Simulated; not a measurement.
# Ba5S5: results and run times by method

Ba5S5 has 10 atoms, and is taken here as neutral and with spin multiplicity 3, which need not be its ground state. A run at the PBE0-D4/def2-TZVPD level (430 basis functions) finished in 67 s, on 4 threads of an AMD EPYC 9R45 (Zen 5). Every run below took under five minutes.

Neighbour distances: Ba–Ba 4.14 to 5.02 Å, Ba–S 2.78 to 3.01 Å. Single points, computed with an electronic-structure code. Settings: def2-TZVPD (430 functions); unrestricted; no search from other starts; core potential. Each one ran with 4 threads of an AMD EPYC 9R45 (Zen 5).
- LDA (started from an earlier run): 19 s; energy −2111.84994 hartree
- PBE-D4 (started from an earlier run): 38 s; energy −2118.27275 hartree
- PBE0-D4: 67 s; energy −2118.30997 hartree

No ratio to PBE-D4 is drawn for PBE0-D4, since the runs differ in settings.

The PBE0-D4 run was launched with `dft run in.yaml --threads 4 --pin off --events-out ev --progress --plain --max-ram 6963MiB`.

Times are wall-clock times, each measured once on a host shared with other jobs, which makes it rough. The program was a development build of December 2026, and later builds may differ in speed. The results hold for the settings shown, and need not be converged.
